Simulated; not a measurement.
# What BLYP and B3LYP cost for C3H6S

C3H6S has 10 atoms, and is taken here with a charge of +1 and with spin multiplicity 2. A run at the B3LYP-D3(BJ)-ATM/6-31++G** level (112 basis functions) took 4.1 s, on 2 threads of an AMD EPYC 7B13 (Zen 3). Every run below took under ten seconds.

Neighbour distances: C–S 1.61 Å, C–C 1.49 to 1.53 Å, C–H 1.09 to 1.10 Å. Single points, run with an electronic-structure code. Settings: unrestricted. Hardware for each run: 2 threads of an AMD EPYC 7B13 (Zen 3).
- BLYP-D4 (def2-mTZVPP, 114 functions): 2.5 s; energy −515.77434 hartree
- PBEsol-D3(BJ) (def2-TZVPD, 211 functions): 6.0 s; energy −514.34883 hartree
- B3LYP-D3(BJ)-ATM (6-31++G**, 112 functions; scalar-relativistic; also forces): 4.1 s; energy −516.81090 hartree

No ratio to BLYP-D4/def2-mTZVPP is drawn for B3LYP-D3(BJ)-ATM/6-31++G**, since the runs differ in settings.

The B3LYP-D3(BJ)-ATM/6-31++G** run was launched with `dft run in.yaml --threads 2 --pin off --events-out ev --progress --plain --max-ram 4352MiB`.

Each time is the wall time of a single run on a host shared with other jobs, which makes it rough. The times of the program are those of a development build of December 2026. Unless noted, its times include a search for a lower state from other starts. Results belong to these settings; their convergence is not shown here.
